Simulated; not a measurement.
Timings for TbCl3: BLYP and B3LYP

TbCl3 has 4 atoms, and is taken here as neutral and with spin multiplicity 9, which need not be its ground state. A run at the B3LYP/ANO-RCC-VTZP level (206 basis functions) needed 42 s, on 4 threads of an Arm Neoverse V1. Every run below took under a minute.

Neighbour distances: Tb–Cl 2.46 Å. Single point, computed with an electronic-structure code. Settings: ANO-RCC-VTZP (206 functions); unrestricted. B3LYP took 42 s on 4 threads of an Arm Neoverse V1. Result: energy −13094.36501 hartree.

Another geometry was used too. Neighbour distances: Tb–Cl 2.36 Å. The geometry need not be a minimum. Single point with forces, run with an electronic-structure code. Settings: ANO-RCC-VTZP (206 functions); unrestricted; no search from other starts. BLYP-D4 took 13 s on 4 threads of an Arm Neoverse V1. Result: energy −13094.80589 hartree, dipole 0.16 D.

The B3LYP run was launched with:
    dft run in.yaml --threads 4 --pin off --events-out ev --progress --plain --max-ram 8704MiB

Each time is the wall time of a single run on a shared host, where other jobs can slow it. The times of the program are those of a development build of December 2026. Unless noted, its times include a search for a lower state from other starts. Results belong to these settings; their convergence is not shown here.
